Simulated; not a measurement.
# The cost of calculations on WN2H4O2

WN2H4O2 has 9 atoms, and is taken here with a charge of −1 and with spin multiplicity 2. A run at the PBE0-D4/def2-TZVPD level (233 basis functions) took 26 s, on 4 threads of an Arm Neoverse V1, building on an earlier run. Every run below took under a minute.

Neighbour distances: W–O 1.72 Å, W–N 1.96 Å, N–H 1.02 Å. Single points, run with an electronic-structure code. Settings: def2-TZVPD (233 functions); unrestricted; no search from other starts; core potential; started from an earlier run. Hardware for each run: 4 threads of an Arm Neoverse V1.

| Method | Energy (hartree) | Wall time |
| --- | --- | --- |
| PBE-D4 | −329.53005 | 15 s |
| r²SCAN-D4 | −329.65803 | 34 s |
| PBE0-D4 | −329.44334 | 26 s |

No ratio to PBE-D4 is drawn for r²SCAN-D4 or PBE0-D4, because of a start from an earlier run. The highest filled level lies above zero in at least one run, where the extra charge is then held only by the finite basis.

The PBE0-D4 run was launched with `dft run in.yaml --threads 4 --pin off --events-out ev --progress --plain --max-ram 3916MiB`.

Each time is the wall time of a single run on a host shared with other jobs, which makes it rough. The program was a development build of December 2026, and later builds may differ in speed. The results hold for the settings shown, and need not be converged.
